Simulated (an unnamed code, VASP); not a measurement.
# Timings for Si11AsN15: PBE, HSE06 and more

The system is a supercell of composition Si11AsN15 with a charge of +1 per cell. A run at the HSE06 level (27 atoms, 1×1×1 shifted k mesh) took 42 s in the unnamed code, on 8 threads of an Arm Neoverse N1, building on an earlier run.

Cell: 27 atoms, edges of 7.663, 7.663 and 5.852 Å, angles of 90°, 90° and 120°, 11.02 Å³ per atom. Single points with forces, run with the unnamed code. Settings: a 1×1×1 shifted k mesh; spin-polarised; total moment held. Hardware for each run: 8 threads of an Arm Neoverse N1.
- PBE (plane waves to 550 eV with PAW (an earlier set)): 6.3 s; gap 0.68 eV, largest force 0.032 eV/Å, net moment 1.00 μB
- r²SCAN (plane waves to 500 eV with PAW (an earlier set)): 12 s; gap 1.23 eV, largest force 0.528 eV/Å, net moment 1.00 μB
- HSE06 (plane waves to 420 eV with PAW (an earlier set); started from an earlier run; also populations, field gradients and analysis of states): 42 s; gap 1.69 eV, largest force 0.699 eV/Å, net moment 1.00 μB

No ratio to PBE is drawn for r²SCAN or HSE06, since the runs differ in settings.

The cell is the same as above. Single points with forces, stress and populations, run with VASP 6.6.1. Settings: spin-polarised; total moment held.
- PBE (plane waves to 520 eV with PAW (As, N, Si); 1×1×1 mesh; also fields on a grid): largest force 0.928 eV/Å, net moment 1.00 μB
- r²SCAN (plane waves to 580 eV with PAW (As, N, Si); 1×1×1 shifted mesh; symmetry off): largest force 0.424 eV/Å, net moment 1.00 μB
- HSE06 (plane waves to 520 eV with PAW (As, N, Si); 1×1×1 shifted mesh; PRECFOCK = Fast; symmetry off; also field gradients): largest force 0.576 eV/Å, net moment 1.00 μB

The HSE06 (unnamed code) run was launched with `dft run input.yaml --threads 8 --pin off --max-ram 19783MiB --backend cpu --events-out ev --progress --plain --runs-dir out`.

Each time is the wall time of a single run on a shared host, where other jobs can slow it. The times of the unnamed code are those of a development build of December 2026. With spin, its times can include a search for a lower state. Gaps lie between the cell's highest filled and lowest empty level on the k mesh. The 1×1×1 mesh is coarse, and a denser one would cost more. The results hold for the settings shown, and need not be converged.
